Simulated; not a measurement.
# GeSiH5OCl: results and run times by method

GeSiH5OCl (SMILES O[SiH](Cl)[GeH3]) has 9 atoms, and is taken here as neutral and with spin multiplicity 1. A run at the CCSD(T)/def2-TZVPP level (233 basis functions) took 2.0 min, on 4 threads of an Arm Neoverse V1. Every run below took under five minutes.

Neighbour distances include: Ge–Si 2.38 Å, Si–Cl 2.07 Å, Si–O 1.64 Å, Ge–H 1.54 Å. Single points, run with an electronic-structure code. Hardware for each run: 4 threads of an Arm Neoverse V1.

| Method | Basis | Energy (hartree) | Correlation energy (hartree) | HOMO–LUMO gap (eV) | Dipole (D) | Wall time | Notes |
| --- | --- | --- | --- | --- | --- | --- | --- |
| PBE-D4 | def2-TZVPP (233 functions) | −2904.35020 | – | 5.64 | 1.33 | 2.4 s | also forces |
| r²SCAN-D4 | def2-TZVPP (233 functions) | −2904.98520 | – | 6.26 | 1.37 | 4.9 s | also forces |
| B3LYP-D4 | def2-TZVPP (233 functions) | −2905.18347 | – | 7.26 | 1.35 | 5.5 s | also forces |
| PBE0-D4 | def2-TZVPP (233 functions) | −2904.47370 | – | 7.67 | – | 3.3 s |  |
| ωB97X-V | def2-TZVPP (233 functions) | −2904.75578 | – | 11.93 | – | 8.5 s |  |
| B2PLYP | def2-TZVPP (233 functions) | −2904.41415 | – | – | – | 5.5 s | 20 frozen orbitals |
| MP2 | def2-QZVPP (436 functions) | −2902.93201 | −1.12801 | – | – | 19 s | 20 frozen orbitals |
| CCSD(T) | def2-TZVPP (233 functions) | −2902.62386 | −0.88789 | – | – | 2.0 min | 20 frozen orbitals |

On like hardware and at like settings, r²SCAN-D4/def2-TZVPP took about 2.0 times as long as PBE-D4/def2-TZVPP, and B3LYP-D4/def2-TZVPP about 2.3 times. No ratio to PBE-D4/def2-TZVPP is drawn for the other higher levels, since the runs differ in settings.

The CCSD(T)/def2-TZVPP run was launched with `dft run in.yaml --threads 4 --pin off --events-out ev --progress --plain --max-ram 10444MiB`.

Times are wall-clock times, each measured once on a host shared with other jobs, which makes it rough. The times of the program are those of a development build of December 2026. Unless noted, its times include a search for a lower state from other starts. Results belong to these settings; their convergence is not shown here.
